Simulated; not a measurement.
# What PBE and r²SCAN cost for Be5S5

The system is an interface cell of composition Be5S5. A relaxation of the atoms and part of the cell at the r²SCAN level (10 atoms, 9×9×2 k mesh) took 11 s, on 4 threads of an AMD EPYC 9R45 (Zen 5). Every run below took under a minute.

Starting cell: 10 atoms, edges of 3.442, 3.442 and 14.053 Å, angles of 90°, 90° and 120°. Relaxation of the atoms and part of the cell, computed with an electronic-structure code. Further output: fields on a grid. Settings: plane waves to 500 eV with PAW (an earlier set); a 9×9×2 k mesh; no spin polarisation. r²SCAN took 11 s on 4 threads of an AMD EPYC 9R45 (Zen 5). Result: gap 3.92 eV.

Another structure of this composition, at the start: 10 atoms, edges of 3.448, 3.448 and 14.075 Å, angles of 90°, 90° and 120°. Relaxation of the atoms and part of the cell, computed with an electronic-structure code. Further output: fields on a grid. Settings: plane waves to 600 eV with PAW (an earlier set); a 9×9×2 k mesh; no spin polarisation. PBE took 38 s on 4 threads of an Arm Neoverse N1. Result: gap 3.46 eV.

The r²SCAN run was launched with `dft run input.yaml --threads 4 --pin off --max-ram 10240MiB --backend cpu --events-out ev --progress --plain --runs-dir out`.

Each time is the wall time of a single run on a shared host, where other jobs can slow it. The times of the program are those of a development build of December 2026. Gaps lie between the cell's highest filled and lowest empty level on the k mesh. Results belong to these settings; their convergence is not shown here.
